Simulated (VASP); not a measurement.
# Ca2Be2CuO2 at 2 levels of theory: results, times and hardware

The system is a crystal of composition Ca2Be2CuO2. A run at the r²SCAN level (7 atoms, 9×9×9 k mesh) took 11 min in VASP, with 1 MPI rank on an Intel Xeon (Emerald Rapids).

Cell: 7 atoms, space group I4/mmm, edges of 3.360, 3.360 and 7.853 Å, angles of 77.6°, 77.6° and 90°, 12.07 Å³ per atom. Single points with forces and stress, computed with VASP 6.6.1. Settings: no spin polarisation. Hardware for each run: 1 MPI rank on an Intel Xeon (Emerald Rapids).
- PBE (plane waves to 600 eV with PAW (Be, Ca_sv, Cu, O); 6×6×6 mesh): 83 s; no gap, pressure 62.7 GPa, largest force 3.899 eV/Å
- r²SCAN (plane waves to 660 eV with PAW (Be, Ca_sv, Cu, O); 9×9×9 mesh; also fields on a grid): 11 min; no gap, pressure 62.6 GPa, largest force 3.755 eV/Å

No cost ratio is given, since the runs differ in settings. The forces show that the atoms are well away from equilibrium. The time of r²SCAN includes a first step with PBE, which took 3.1 min.

Each step of the r²SCAN run was launched with `mpirun -np 1 vasp_std > vasp.out`.

Each time is the wall time of a single run on a shared host, where other jobs can slow it. The results hold for the settings shown, and need not be converged.
